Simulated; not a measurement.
# C4H6BrF3 at 2 levels of theory: results, times and hardware

C4H6BrF3 (SMILES CC(F)(F)C(F)CBr) has 14 atoms, and is taken here as neutral and with spin multiplicity 1. A run at the r²SCAN-D4/def2-SVP level (160 basis functions) needed 2.0 s, on 4 threads of an Arm Neoverse V2.

Neighbour distances: C–Br 1.94 Å, C–F 1.36 to 1.38 Å, C–C 1.51 to 1.54 Å, C–H 1.09 to 1.10 Å. Single points, run with an electronic-structure code. Each run used 4 threads of an Arm Neoverse V2.

| Method | Basis | Energy (hartree) | Wall time | Notes |
| --- | --- | --- | --- | --- |
| r²SCAN-D4 | def2-SVP (160 functions) | −3028.84480 | 2.0 s | no search from other starts |
| HF | STO-3G (59 functions) | −2991.91001 | 0.22 s |  |

No cost ratio is given, since the runs differ in settings.

The r²SCAN-D4/def2-SVP run was launched with `dft run input.yaml --threads 4 --pin off --max-ram 7830MiB --events-out events.jsonl --progress --plain --runs-dir runs`.

Each time is the wall time of a single run on a shared host, where other jobs can slow it. The times of the program are those of a development build of December 2026. Unless noted, its times include a search for a lower state from other starts. Results belong to these settings; their convergence is not shown here.
